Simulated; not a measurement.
# What r²SCAN and CAM-B3LYP cost for C2H6BClO

C2H6BClO has 11 atoms, and is taken here with a charge of −1 and with spin multiplicity 2. A run at the CAM-B3LYP/def2-SVPD level (158 basis functions) took 6.5 s, on 4 threads of an AMD EPYC 7B13 (Zen 3). Every run below took under a minute.

Neighbour distances include: B–Cl 1.77 Å, B–O 1.35 Å, C–C 1.52 Å, B–C 1.57 Å. Single points, computed with an electronic-structure code. Each one ran with 4 threads of an AMD EPYC 7B13 (Zen 3).
- r²SCAN+rVV10 (aug-cc-pVTZ, 372 functions; unrestricted; also forces): 50 s; energy −640.07956 hartree
- HF (def2-mTZVPP, 138 functions; restricted open-shell): 4.2 s; energy −638.35181 hartree
- CAM-B3LYP (def2-SVPD, 158 functions; restricted open-shell; also forces): 6.5 s; energy −639.83604 hartree

No ratio to r²SCAN+rVV10/aug-cc-pVTZ is drawn for CAM-B3LYP/def2-SVPD, since the runs differ in settings.

The CAM-B3LYP/def2-SVPD run was launched with `dft run in.yaml --threads 4 --pin off --events-out ev --progress --plain --max-ram 10444MiB`.

Each time is the wall time of a single run on a host shared with other jobs, which makes it rough. The times of the program are those of a development build of December 2026. Unless noted, its times include a search for a lower state from other starts. The results hold for the settings shown, and need not be converged.
